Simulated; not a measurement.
# How long does r²SCAN take for Cd5Se3S2?

The system is a crystal of composition Cd5Se3S2. A run at the r²SCAN level (10 atoms, 10×10×10 k mesh) took 10 min, on 4 threads of an AMD EPYC 7R43 (Zen 3).

Cell: 10 atoms, space group I-4m2, edges of 15.503 Å, angles of 164°, 164° and 22.7°, 28.19 Å³ per atom. Single points with forces and stress, computed with an electronic-structure code. Settings: no spin polarisation. Each run used 4 threads of an AMD EPYC 7R43 (Zen 3).
- PBE (plane waves to 420 eV with PAW; 6×6×6 mesh): 14 s; gap 0.64 eV, pressure 0.0 GPa, largest force 0.002 eV/Å
- r²SCAN (plane waves to 500 eV with PAW; 10×10×10 mesh; also bands on a path, DOS, Bader charges, populations and fields on a grid): 10 min; gap 1.11 eV, pressure −1.5 GPa, largest force 0.012 eV/Å

No ratio is drawn from the two times, since the runs differ in settings.

The r²SCAN run was launched with `dft run input.yaml --threads 4 --pin off --max-ram 8192MiB --backend cpu --events-out ev --progress --plain --runs-dir out`.

Times are wall-clock times, each measured once on a host shared with other jobs, which makes it rough. The program was a development build of December 2026, and later builds may differ in speed. Gaps are read on the k mesh, which can miss the band edges. The results hold for the settings shown, and need not be converged.
